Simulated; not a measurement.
# CH2As at 12 levels of theory: results, times and hardware

CH2As has 4 atoms, and is taken here as neutral and with spin multiplicity 4, which need not be its ground state. A run at the CCSDTQ/cc-pVDZ level (51 basis functions) needed 77 s, on one NVIDIA H100 GPU and 2 threads of an AMD EPYC 7R13 (Zen 3). Every run below took under five minutes.

Neighbour distances: C–As 1.75 Å, As–H 1.53 Å, C–H 1.08 Å. Single points, computed with an electronic-structure code. Settings: cc-pVDZ (51 functions).

| Method | Energy (hartree) | Correlation energy (hartree) | Dipole (D) | Wall time | Hardware | Notes |
| --- | --- | --- | --- | --- | --- | --- |
| PBE | −2274.54817 | – | – | 1.6 s | 1 thread, AMD EPYC 7R13 (Zen 3) | unrestricted |
| revPBE | −2274.75660 | – | – | 0.97 s | 1 thread, AMD EPYC 7R13 (Zen 3) | unrestricted |
| r²SCAN | −2274.91475 | – | 0.39 | 2.6 s | 1 thread, AMD EPYC 7R13 (Zen 3) | unrestricted; also forces |
| HF | −2273.05180 | – | – | 0.82 s | 1 thread, AMD EPYC 7R13 (Zen 3) | unrestricted |
| B3LYP | −2274.98483 | – | – | 1.7 s | 1 thread, AMD EPYC 7R13 (Zen 3) | unrestricted |
| PBE0 | −2274.62546 | – | 0.39 | 2.0 s | 1 thread, AMD EPYC 7R13 (Zen 3) | unrestricted; also forces |
| ωB97M-V | −2274.79255 | – | 0.37 | 7.0 s | 1 thread, AMD EPYC 7R13 (Zen 3) | unrestricted; also forces |
| B2PLYP | −2274.47471 | – | – | 2.1 s | 1 thread, AMD EPYC 7R13 (Zen 3) | 15 frozen orbitals; unrestricted |
| RPA@PBE | −2273.36583 | −0.33975 | – | 1.4 s | 1 thread, AMD EPYC 7R13 (Zen 3) | 15 frozen orbitals; unrestricted |
| CCSD(T) | −2273.26341 | −0.21160 | – | 4.1 s | 1 thread, AMD EPYC 7R13 (Zen 3) | 15 frozen orbitals; unrestricted; also forces |
| CCSDT(Q) | −2273.26467 | −0.21286 | – | 20 s | 1 thread, AMD EPYC 7R13 (Zen 3) | 15 frozen orbitals; unrestricted |
| CCSDTQ | −2273.26453 | −0.22325 | – | 77 s | 1 × NVIDIA H100 + 2 threads, AMD EPYC 7R13 (Zen 3) | 15 frozen orbitals; restricted open-shell |

No ratio to PBE is drawn for the higher levels, because of different hardware or settings or searches for a lower state. CCSDT(Q) lies 1.26 millihartree below CCSD(T). A busy host probably lengthened the run of CCSDTQ.

The CCSDTQ run was launched with `dft run in.yaml --threads 2 --pin off --events-out ev --progress --plain --max-ram 24576MiB --backend cuda --devices 0, --max-vram 18GiB`.

Each time is the wall time of a single run on a shared host, where other jobs can slow it. Other jobs may have used the GPU too. The program was a development build of December 2026, and later builds may differ in speed. Unless noted, its times include a search for a lower state from other starts. Results belong to these settings; their convergence is not shown here.
